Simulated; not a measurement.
# CHFMgSi at 2 levels of theory: results, times and hardware

CHFMgSi (SMILES [F][Mg][CH]=[Si]) has 5 atoms, and is taken here as neutral and with spin multiplicity 3, which need not be its ground state. A run at the r²SCAN-D4/def2-SVP level (69 basis functions) needed 5.4 s, on 1 thread of an Arm Neoverse V1.

Neighbour distances: Mg–F 1.77 Å, Si–C 1.77 Å, Mg–C 2.26 Å, C–H 1.09 Å. Single points, run with an electronic-structure code. Settings: unrestricted. Each one ran with 1 thread of an Arm Neoverse V1.
- r²SCAN-D4 (def2-SVP, 69 functions; no search from other starts): 5.4 s; energy −627.63372 hartree
- HF (STO-3G, 29 functions): 0.73 s; energy −618.54778 hartree

No cost ratio is given, since the runs differ in settings.

The r²SCAN-D4/def2-SVP run was launched with `dft run input.yaml --threads 1 --pin off --max-ram 2610MiB --events-out events.jsonl --progress --plain --runs-dir runs`.

Times are wall-clock times, each measured once on a host shared with other jobs, which makes it rough. The times of the program are those of a development build of December 2026. Unless noted, its times include a search for a lower state from other starts. Results belong to these settings; their convergence is not shown here.
